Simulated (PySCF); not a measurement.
C8H12: results and run times by method

C8H12 (SMILES C=CC=CC=CCC) has 20 atoms, and is taken here as neutral and with spin multiplicity 1. A TDDFT calculation at the PBE0/def2-SVPD level (256 basis functions) took 65 s in PySCF, on 1 thread of an Arm Neoverse V2. Every run below took under five minutes.

Neighbour distances: C–C 1.33 to 1.53 Å, C–H 1.08 to 1.09 Å. TDDFT calculation with polarisability and fields on a grid, run with PySCF 2.14.0 (with in-house routines). Settings: def2-SVPD (256 functions); density fitting. PBE0 (6 singlets and 2 triplets) took 65 s on 1 thread of an Arm Neoverse V2. Result: lowest singlet excitation 4.71 eV, HOMO–LUMO gap 4.77 eV.

Neighbour distances: C–C 1.33 to 1.53 Å, C–H 1.08 to 1.09 Å. NMR calculation with field gradients, a triplet excitation and fields on a grid, run with PySCF 2.14.0 (with in-house routines). Settings: def2-SVP (172 functions); density fitting. PW91 took 44 s on 1 thread of an Arm Neoverse V1. Result: mean C shielding 88.4 ppm, mean H shielding 27.70 ppm, HOMO–LUMO gap 3.07 eV.

Times are wall-clock times, each measured once on a host shared with other jobs, which makes it rough. Results belong to these settings; their convergence is not shown here.
